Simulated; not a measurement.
# CH3Cl3GeS at 11 levels of theory: results, times and hardware

CH3Cl3GeS (SMILES C[S][Ge]([Cl])([Cl])[Cl]) has 9 atoms, and is taken here as neutral and with spin multiplicity 1. A run at the CCSD(T)/def2-SVP level (133 basis functions) took 17 s, on 4 threads of an Arm Neoverse V2.

Neighbour distances: Ge–Cl 2.12 to 2.14 Å, Ge–S 2.18 Å, C–S 1.82 Å, C–H 1.09 Å. Single points, run with an electronic-structure code. Hardware for each run: 4 threads of an Arm Neoverse V2.

| Method | Basis | Energy (hartree) | Correlation energy (hartree) | HOMO–LUMO gap (eV) | Dipole (D) | Wall time | Notes |
| --- | --- | --- | --- | --- | --- | --- | --- |
| LDA | def2-TZVPP (289 functions) | −3886.58922 | – | 3.60 | – | 2.5 s |  |
| revPBE-D4 | def2-TZVPP (289 functions) | −3895.47257 | – | 3.83 | – | 4.0 s |  |
| B97M-V | def2-TZVPP (289 functions) | −3895.10132 | – | 4.47 | – | 20 s |  |
| r²SCAN-D4 | def2-TZVPP (289 functions) | −3895.79996 | – | 4.27 | 2.48 | 11 s | also forces |
| HSE06-D4 | def2-TZVPP (289 functions) | −3895.02315 | – | 5.21 | – | 10 s |  |
| PBE0-D4 | def2-TZVPP (289 functions) | −3895.05549 | – | 5.98 | – | 9.5 s |  |
| ωB97X-V | def2-TZVPP (289 functions) | −3895.47861 | – | 10.53 | – | 17 s |  |
| PBE-QIDH | def2-TZVPP (289 functions) | −3894.37992 | – | – | – | 13 s | 30 frozen orbitals |
| MP2 | def2-TZVPP (289 functions) | −3892.40573 | −1.15876 | – | – | 8.0 s | 30 frozen orbitals |
| RPA@PBE | def2-TZVPP (289 functions) | −3893.02827 | −1.87062 | – | – | 11 s | 30 frozen orbitals |
| CCSD(T) | def2-SVP (133 functions) | −3891.28764 | −0.96741 | – | – | 17 s | 30 frozen orbitals |

With matching settings and hardware, PBE-QIDH/def2-TZVPP took about 5.1 times as long as LDA/def2-TZVPP, MP2/def2-TZVPP about 3.3 times and RPA@PBE/def2-TZVPP about 4.3 times. No ratio to LDA/def2-TZVPP is drawn for r²SCAN-D4/def2-TZVPP or CCSD(T)/def2-SVP, since the runs differ in settings.

The CCSD(T)/def2-SVP run was launched with `dft run in.yaml --threads 4 --pin off --events-out ev --progress --plain --max-ram 11315MiB`.

Times are wall-clock times, each measured once on a shared host, where other jobs can slow it. The times of the program are those of a development build of December 2026. Unless noted, its times include a search for a lower state from other starts. The results hold for the settings shown, and need not be converged.
